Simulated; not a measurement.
# C4H9BeCl: results and run times by method

C4H9BeCl has 15 atoms, and is taken here as neutral and with spin multiplicity 1. A run at the r²SCAN-D4/def2-SVP level (128 basis functions) needed 3.3 s, on 2 threads of an Arm Neoverse V1. Every run below took under ten seconds.

Neighbour distances include: C–Cl 1.80 Å, Be–Cl 2.04 Å, C–C 1.51 to 1.53 Å, Be–C 1.74 Å. Single points, computed with an electronic-structure code. Each run used 2 threads of an Arm Neoverse V1.
- r²SCAN-D4 (def2-SVP, 128 functions; no search from other starts): 3.3 s; energy −632.34945 hartree
- HF (STO-3G, 43 functions): 0.26 s; energy −623.88730 hartree

No cost ratio is given, since the runs differ in settings.

The r²SCAN-D4/def2-SVP run was launched with `dft run input.yaml --threads 2 --pin off --max-ram 4350MiB --events-out events.jsonl --progress --plain --runs-dir runs`.

Each time is the wall time of a single run on a host shared with other jobs, which makes it rough. The times of the program are those of a development build of December 2026. Unless noted, its times include a search for a lower state from other starts. Results belong to these settings; their convergence is not shown here.
